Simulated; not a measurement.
# The cost of calculations on C4H12Cl4Ga2N2

C4H12Cl4Ga2N2 has 24 atoms, and is taken here as neutral and with spin multiplicity 3, which need not be its ground state. A run at the PBE0-D4/def2-TZVP level (502 basis functions) needed 22 s, on one NVIDIA H100 GPU and 2 threads of an AMD EPYC 7R13 (Zen 3). Every run below took under a minute.

Neighbour distances include: Ga–Ga 2.84 Å, Ga–Cl 2.16 Å, Ga–N 2.00 Å, C–N 1.48 Å. Single points, run with an electronic-structure code. Settings: def2-TZVP (502 functions); unrestricted; no search from other starts; density fitting. Hardware for each run: one NVIDIA H100 GPU and 2 threads of an AMD EPYC 7R13 (Zen 3).
- PBE-D4 (started from an earlier run): 17 s; energy −5958.28599 hartree
- r²SCAN-D4 (started from an earlier run): 23 s; energy −5959.65435 hartree
- PBE0-D4: 22 s; energy −5958.51923 hartree

No ratio to PBE-D4 is drawn for r²SCAN-D4 or PBE0-D4, because of different settings or a start from an earlier run. A busy host probably lengthened the runs of PBE-D4, r²SCAN-D4 and PBE0-D4.

The PBE0-D4 run was launched with `dft run in.yaml --threads 2 --pin off --events-out ev --progress --plain --max-ram 32768MiB --backend cuda --devices 0, --max-vram 18GiB`.

Times are wall-clock times, each measured once on a shared host, where other jobs can slow it. Other jobs may have used the GPU too. The program was a development build of December 2026, and later builds may differ in speed. Results belong to these settings; their convergence is not shown here.
